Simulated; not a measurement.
What PBE and CCSDT(Q) cost for GeP

GeP has 2 atoms, and is taken here as neutral and with spin multiplicity 6, which need not be its ground state. A run at the CCSDT(Q)/cc-pVTZ level (77 basis functions) took 51 s, on 1 thread of an AMD EPYC 7R43 (Zen 3). Every run below took under a minute.

Neighbour distances: Ge–P 2.43 Å. Single points, computed with an electronic-structure code.

Method          Basis                   Energy (hartree)  Correlation energy (hartree)  Wall time  Hardware                         Notes
PBE             cc-pVTZ (77 functions)  −2417.75765       –                             1.5 s      1 thread, AMD EPYC 7R43 (Zen 3)  unrestricted
revPBE          cc-pVTZ (77 functions)  −2418.01021       –                             1.4 s      1 thread, AMD EPYC 7R43 (Zen 3)  unrestricted
r²SCAN          cc-pVTZ (77 functions)  −2418.19484       –                             4.8 s      1 thread, AMD EPYC 7R43 (Zen 3)  unrestricted
HF              cc-pVTZ (77 functions)  −2416.06122       –                             1.3 s      1 thread, AMD EPYC 7R43 (Zen 3)  unrestricted
B3LYP           cc-pVTZ (77 functions)  −2418.28924       –                             2.4 s      1 thread, AMD EPYC 7R43 (Zen 3)  unrestricted
PBE0            cc-pVTZ (77 functions)  −2417.84243       –                             2.5 s      1 thread, AMD EPYC 7R43 (Zen 3)  unrestricted
ωB97M-V         cc-pVTZ (77 functions)  −2418.09421       –                             8.5 s      1 thread, AMD EPYC 7R43 (Zen 3)  unrestricted
B2PLYP          cc-pVTZ (77 functions)  −2417.69571       –                             2.8 s      1 thread, AMD EPYC 7R43 (Zen 3)  19 frozen orbitals; unrestricted
MP2             STO-3G (27 functions)   −2388.54021       −0.01648                      0.66 s     1 thread, AMD EPYC 7R43 (Zen 3)  no frozen orbitals; restricted open-shell
RPA@PBE         cc-pVTZ (77 functions)  −2416.34540       −0.30963                      2.0 s      1 thread, AMD EPYC 7R43 (Zen 3)  19 frozen orbitals; unrestricted
SC-NEVPT2(9,8)  STO-3G (27 functions)   −2405.98951       –                             0.63 s     1 thread, AMD EPYC 7R43 (Zen 3)  restricted open-shell; scalar-relativistic
CCSD(T)         cc-pVTZ (77 functions)  −2416.24772       −0.18650                      3.9 s      1 thread, AMD EPYC 7R43 (Zen 3)  19 frozen orbitals; unrestricted
CCSDT           cc-pVDZ (45 functions)  −2416.13226       −0.15025                      4.1 s      1 thread, Arm Neoverse V2        19 frozen orbitals; unrestricted
CCSDT(Q)        cc-pVTZ (77 functions)  −2416.24959       −0.18837                      51 s       1 thread, AMD EPYC 7R43 (Zen 3)  19 frozen orbitals; unrestricted

No ratio to PBE/cc-pVTZ is drawn for the higher levels, because of different hardware or settings or searches for a lower state. CCSDT(Q)/cc-pVTZ lies 1.87 millihartree below CCSD(T)/cc-pVTZ.

The CCSDT(Q)/cc-pVTZ run was launched with:
    dft run in.yaml --threads 1 --pin off --events-out ev --progress --plain --max-ram 2393MiB

Times are wall-clock times, each measured once on a host shared with other jobs, which makes it rough. The program was a development build of December 2026, and later builds may differ in speed. Unless noted, its times include a search for a lower state from other starts. Results belong to these settings; their convergence is not shown here.
